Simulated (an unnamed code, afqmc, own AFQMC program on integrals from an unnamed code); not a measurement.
# Ge3Si2H10 at 10 levels of theory: results, times and hardware

Ge3Si2H10 has 15 atoms, and is taken here as neutral and with spin multiplicity 1. A run at the CCSD(T)/def2-TZVPP level (368 basis functions) finished in 17 s in the unnamed code, on one NVIDIA H100 GPU and 1 thread of an AMD EPYC 7R13 (Zen 3).

Neighbour distances: Ge–Ge 2.45 Å, Ge–Si 2.39 to 2.40 Å, Ge–H 1.54 Å, Si–H 1.50 Å. Single points, run with the unnamed code. Each run used one NVIDIA H100 GPU and 1 thread of an AMD EPYC 7R13 (Zen 3).

| Method | Basis | Energy (hartree) | Correlation energy (hartree) | Wall time | Notes |
| --- | --- | --- | --- | --- | --- |
| PBE | def2-TZVP (278 functions) | −6814.79539 | – | 12 s | unrestricted |
| r²SCAN | def2-TZVP (278 functions) | −6815.97970 | – | 12 s | unrestricted |
| HF | def2-SVP (182 functions) | −6808.83708 | – | 2.3 s | unrestricted |
| B3LYP | def2-TZVP (278 functions) | −6816.24295 | – | 10 s | unrestricted |
| PBE0 | def2-TZVP (278 functions) | −6815.02805 | – | 15 s | unrestricted |
| ωB97M-V | def2-TZVP (278 functions) | −6815.63392 | – | 19 s | unrestricted |
| B2PLYP | def2-TZVP (278 functions) | −6814.54620 | – | 14 s | 52 frozen orbitals; unrestricted |
| MP2 | def2-QZVPP (707 functions) | −6810.61964 | −0.64339 | 23 s | 52 frozen orbitals |
| CCSD(T) | def2-TZVPP (368 functions) | −6810.55591 | −0.72217 | 17 s | 52 frozen orbitals |

No ratio to PBE/def2-TZVP is drawn for the higher levels, because of different settings or searches for a lower state.

The geometry is the same as above. Single point, run with afqmc (an in-house AFQMC program). Settings: def2-SVP (182 functions); 30 correlated electrons; integrals made beforehand; AFQMC/CISD (phaseless, with the CISD trial state; statistical error 0.37 millihartree). Result: energy −6809.43777 hartree.

The CCSD(T)/def2-TZVPP run was launched with `dft run in.yaml --threads 1 --pin off --events-out ev --progress --plain --max-ram 24576MiB --backend cuda --devices 0, --max-vram 18GiB`.

Each time is the wall time of a single run on a shared host, where other jobs can slow it. Other jobs may have used the GPU too. The unnamed code was a development build of December 2026, and later builds may differ in speed. Unless noted, its times include a search for a lower state from other starts. Results belong to these settings; their convergence is not shown here.
